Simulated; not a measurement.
BeBr at 17 levels of theory: results, times and hardware

BeBr has 2 atoms, and is taken here with a charge of +1 and with spin multiplicity 1. A run at the CCSD(T)/def2-QZVPP level (125 basis functions) finished in 4.2 s, on 1 thread of an Arm Neoverse V2. Every run below took under five minutes.

Neighbour distances: Be–Br 1.87 Å. The geometry need not be a minimum. Single points, run with an electronic-structure code.

Method          Basis                       Energy (hartree)  Correlation energy (hartree)  HOMO–LUMO gap (eV)  Wall time  Hardware                         Notes
LDA             6-31G (38 functions)        −2584.43841       –                             –                   0.27 s     1 thread, Arm Neoverse V1
PBE             6-31G (38 functions)        −2587.78814       –                             2.73                0.42 s     1 thread, Arm Neoverse V1
r²SCAN          6-31G (38 functions)        −2588.16838       –                             –                   1.1 s      1 thread, Arm Neoverse V1
HF              cc-pVTZ-DK (73 functions)   −2618.80956       –                             9.95                0.45 s     1 thread, Arm Neoverse V1
B3LYP           6-31G (38 functions)        −2588.24084       –                             –                   0.72 s     1 thread, Arm Neoverse V1
HSE06           6-31G (38 functions)        −2587.88719       –                             –                   0.87 s     1 thread, Arm Neoverse V1
PBE0            6-31G (38 functions)        −2587.88331       –                             4.69                0.72 s     1 thread, Arm Neoverse V1
B2PLYP          6-31G (38 functions)        −2587.73689       –                             –                   0.96 s     1 thread, Arm Neoverse V1        15 frozen orbitals
MP2             def2-SVP (41 functions)     −2586.56709       −0.13393                      –                   0.21 s     1 thread, Arm Neoverse V2        15 frozen orbitals
RPA@PBE         6-31G (38 functions)        −2586.48784       −0.11155                      –                   0.87 s     1 thread, Arm Neoverse V1        15 frozen orbitals
SC-NEVPT2(2,2)  6-31G (38 functions)        −2586.45226       –                             –                   1.2 s      1 thread, Arm Neoverse V2        frozen core
CCSD(T)         6-31G (38 functions)        −2586.46004       −0.06917                      –                   0.48 s     1 thread, Arm Neoverse V1        15 frozen orbitals
CCSD(T)         def2-QZVPP (125 functions)  −2587.04571       −0.22305                      –                   4.2 s      1 thread, Arm Neoverse V2        15 frozen orbitals
BCCD(T)         6-31G (38 functions)        −2586.46006       −0.06919                      –                   0.51 s     1 thread, Arm Neoverse V1        15 frozen orbitals
CCSDT           def2-SVP (41 functions)     −2586.58382       −0.15066                      –                   2.4 s      1 thread, AMD EPYC 7B13 (Zen 3)  15 frozen orbitals; unrestricted
CCSDT(Q)        6-31G (38 functions)        −2586.46048       −0.06960                      –                   1.1 s      1 thread, Arm Neoverse V1        15 frozen orbitals
CCSDTQ          6-31G (38 functions)        −2586.46041       −0.06952                      –                   10 s       1 thread, Arm Neoverse V1        15 frozen orbitals
full CI         6-31G (38 functions)        −2586.46033       –                             –                   75 s       1 thread, Arm Neoverse V1        15 frozen orbitals

On like hardware and at like settings, CCSDTQ/6-31G took about 9.0 times as long as r²SCAN/6-31G, and full CI/6-31G about 68 times. No ratio to r²SCAN/6-31G is drawn for some of the others, because of different hardware or settings or a very short run. CCSDTQ/6-31G lies 0.37 millihartree below CCSD(T)/6-31G.

The CCSD(T)/def2-QZVPP run was launched with:
    dft run in.yaml --threads 1 --pin off --events-out ev --progress --plain --max-ram 2393MiB

Each time is the wall time of a single run on a host shared with other jobs, which makes it rough. The program was a development build of December 2026, and later builds may differ in speed. Unless noted, its times include a search for a lower state from other starts. The results hold for the settings shown, and need not be converged.
